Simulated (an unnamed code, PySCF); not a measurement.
# C6H6NP at 4 levels of theory: results, times and hardware

C6H6NP (SMILES C=Cc1cnccp1) has 14 atoms, and is taken here as neutral and with spin multiplicity 1. A run at the CCSD(T)/def2-SVP level (146 basis functions) needed 29 s in the unnamed code, on 4 threads of an Arm Neoverse V1.

Neighbour distances: C–P 1.73 to 1.76 Å, C–N 1.33 Å, C–C 1.34 to 1.47 Å, C–H 1.09 to 1.10 Å. Single points, computed with the unnamed code. Each run used 4 threads of an Arm Neoverse V1.
- MP2 (def2-TZVPP, 343 functions; 12 frozen orbitals): 11 s; energy −627.24333 hartree, correlation energy −1.29041 hartree
- CCSD(T) (def2-SVP, 146 functions; 12 frozen orbitals): 29 s; energy −626.67725 hartree, correlation energy −1.15737 hartree

No ratio is drawn from the two times, since the runs differ in settings.

Another geometry was used too. Neighbour distances: C–P 1.73 to 1.76 Å, C–N 1.32 Å, C–C 1.33 to 1.45 Å, C–H 1.08 to 1.09 Å. NMR calculation with field gradients and a triplet excitation, computed with PySCF 2.14.0 (with in-house routines). Settings: pcSseg-1 (173 functions); density fitting; PBE0. Result: mean C shielding 35.7 ppm, mean H shielding 23.86 ppm, HOMO–LUMO gap 4.64 eV.

Another geometry was used too. Neighbour distances: C–P 1.73 to 1.76 Å, C–N 1.32 Å, C–C 1.33 to 1.46 Å, C–H 1.08 to 1.09 Å. Single point, computed with the unnamed code. Settings: def2-SVP (146 functions); no search from other starts. r²SCAN-D4 took 2.0 s on 4 threads of an Arm Neoverse V1. Result: energy −627.80164 hartree.

The CCSD(T)/def2-SVP run was launched with `dft run input.yaml --threads 4 --pin off --max-ram 7830MiB --events-out events.jsonl --progress --plain --runs-dir runs`.

Times are wall-clock times, each measured once on a shared host, where other jobs can slow it. The times of the unnamed code are those of a development build of December 2026. Unless noted, its times include a search for a lower state from other starts. Results belong to these settings; their convergence is not shown here.
